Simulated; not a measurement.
# C13H30Si13: results and run times by method

C13H30Si13 has 56 atoms, and is taken here with a charge of +1 and with spin multiplicity 2. A run at the PBE0-D4/def2-SVP level (566 basis functions) finished in 36 s, on one NVIDIA H100 GPU and 2 threads of an AMD EPYC 7R13 (Zen 3). Every run below took under a minute.

Neighbour distances: Si–C 1.89 to 1.91 Å, Si–H 1.51 Å, C–H 1.11 Å. Single points, run with an electronic-structure code. Settings: def2-SVP (566 functions); unrestricted; no search from other starts; density fitting. Each run used one NVIDIA H100 GPU and 2 threads of an AMD EPYC 7R13 (Zen 3).

| Method | Energy (hartree) | Wall time | Notes |
| --- | --- | --- | --- |
| PBE-D4 | −4272.92860 | 19 s | started from an earlier run |
| PBE0-D4 | −4273.39674 | 36 s |  |
| r²SCANh-D4 | −4274.85013 | 27 s | started from an earlier run |

No ratio to PBE-D4 is drawn for PBE0-D4 or r²SCANh-D4, because of different settings or a start from an earlier run.

The PBE0-D4 run was launched with `dft run in.yaml --threads 2 --pin off --events-out ev --progress --plain --max-ram 32768MiB --backend cuda --devices 0, --max-vram 18GiB`.

Times are wall-clock times, each measured once on a shared host, where other jobs can slow it. Other jobs may have used the GPU too. The times of the program are those of a development build of December 2026. Results belong to these settings; their convergence is not shown here.
